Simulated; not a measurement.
What PBE and MP2 cost for C2H3F3

C2H3F3 has 8 atoms, and is taken here with a charge of +1 and with spin multiplicity 2. A run at the MP2/def2-QZVPP level (370 basis functions) needed 14 s, on 4 threads of an Arm Neoverse V2. Every run below took under five minutes.

Neighbour distances: C–F 1.28 Å, C–H 1.09 to 1.10 Å. No bond of normal length joins CH2F and CHF2, which come within 1.95 Å. Single points, run with an electronic-structure code. Settings: unrestricted. Each one ran with 4 threads of an Arm Neoverse V2.

Method     Basis                       Energy (hartree)  Correlation energy (hartree)  Wall time  Notes
LDA        def2-TZVPP                  −374.66960        –                             1.0 s
PBE-D4     def2-TZVPP                  −376.91820        –                             1.9 s
r²SCAN-D4  def2-TZVPP                  −377.12762        –                             4.3 s
B3LYP-D4   def2-TZVPP                  −377.29520        –                             2.6 s
PBE0-D4    def2-SVP (85 functions)     −376.45765        –                             1.1 s
ωB97M-V    def2-TZVPP                  −377.17719        –                             8.6 s
B2PLYP     def2-TZVPP                  −377.05617        –                             4.3 s      5 frozen orbitals
MP2        def2-QZVPP (370 functions)  −376.71319        −1.13436                      14 s       5 frozen orbitals
CCSD(T)    def2-TZVPP                  −376.66244        −1.10051                      4.4 min    5 frozen orbitals

No ratio to PBE-D4/def2-TZVPP is drawn for the higher levels, because of different settings or searches for a lower state.

The MP2/def2-QZVPP run was launched with:
    dft run input.yaml --threads 4 --pin off --max-ram 10240MiB --backend cpu --events-out ev --progress --plain --runs-dir out

Times are wall-clock times, each measured once on a host shared with other jobs, which makes it rough. The times of the program are those of a development build of December 2026. Unless noted, its times include a search for a lower state from other starts. The results hold for the settings shown, and need not be converged.
